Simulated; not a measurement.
# Al12SiP11: results and run times by method

The system is a supercell of composition Al12SiP11 with a charge of −1 per cell. A run at the HSE06 level (24 atoms, 1×1×1 shifted k mesh) finished in 6.2 s, on one NVIDIA H100 GPU and 4 threads of an AMD EPYC 7R13 (Zen 3). Every run below took under ten seconds.

Cell: 24 atoms, edges of 7.736, 7.736 and 11.604 Å, angles of 60°, 20.46 Å³ per atom. Single point with forces, populations and analysis of states, run with an electronic-structure code. Settings: plane waves to 420 eV with PAW; a 1×1×1 shifted k mesh; no spin polarisation; symmetry off. HSE06 took 6.2 s on one NVIDIA H100 GPU and 4 threads of an AMD EPYC 7R13 (Zen 3). Result: largest force 0.052 eV/Å.

At one k point in this cell, the results of HSE06 may be off.

Starting cell: 24 atoms, edges of 7.736, 7.736 and 11.604 Å, angles of 60°, 20.46 Å³ per atom. Its atoms' positions may differ from those above. Relaxation of the atoms, run with an electronic-structure code. Further output: populations. Settings: plane waves to 420 eV with PAW; a 1×1×1 shifted k mesh; no spin polarisation; symmetry off. PBEsol took 3.2 s on one NVIDIA H100 GPU and 4 threads of an AMD EPYC 7R13 (Zen 3). Result: gap 1.35 eV.

The HSE06 run was launched with `dft run in.yaml --threads 4 --pin off --max-ram 42750MiB --runs-dir r --events-out ev --progress --plain --backend cuda --devices 0, --max-vram 37GiB`.

Times are wall-clock times, each measured once on a host shared with other jobs, which makes it rough. Other jobs may have used the GPU too. The program was a development build of December 2026, and later builds may differ in speed. Gaps lie between the cell's highest filled and lowest empty level on the k mesh. The 1×1×1 mesh is coarse, and a denser one would cost more. The results hold for the settings shown, and need not be converged.
